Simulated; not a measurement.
# How long does r²SCAN take for CoPtO2?

The system is a periodic cell of composition CoPtO2. A run at the r²SCAN level (16 atoms, 4×4×4 k mesh) finished in 2.6 min, on 4 threads of a virtual AMD Turin (Zen 5). Every run below took under five minutes.

Cell: 16 atoms, edges of 7.036, 7.036 and 5.016 Å, angles of 104.3°, 104.3° and 49.8°, 11.41 Å³ per atom. Single points with forces, stress and populations, computed with an electronic-structure code.

| Method | Basis | k mesh | Gap (eV) | Pressure (GPa) | Largest force (eV/Å) | Net moment (μB) | Wall time | Hardware | Notes |
| --- | --- | --- | --- | --- | --- | --- | --- | --- | --- |
| PBEsol | PAW, 420 eV | 8×8×8 | none | −24.0 | 2.021 | – | 53 s | 4 threads, Intel Xeon 6975P-C (Granite Rapids) | no spin polarisation |
| r²SCAN | PAW, 500 eV | 4×4×4 | none | −9.9 | – | 7.93 | 2.6 min | 4 threads, virtual AMD Turin (Zen 5) | spin-polarised |

No ratio is drawn from the two times, since the runs differ in hardware and settings. The forces show that the atoms are well away from equilibrium.

The r²SCAN run was launched with `dft run input.yaml --threads 4 --pin off --max-ram 10240MiB --backend cpu --events-out ev --progress --plain --runs-dir out`.

Times are wall-clock times, each measured once on a shared host, where other jobs can slow it. The program was a development build of December 2026, and later builds may differ in speed. Some runs may not have reached the lowest state. Results belong to these settings; their convergence is not shown here.
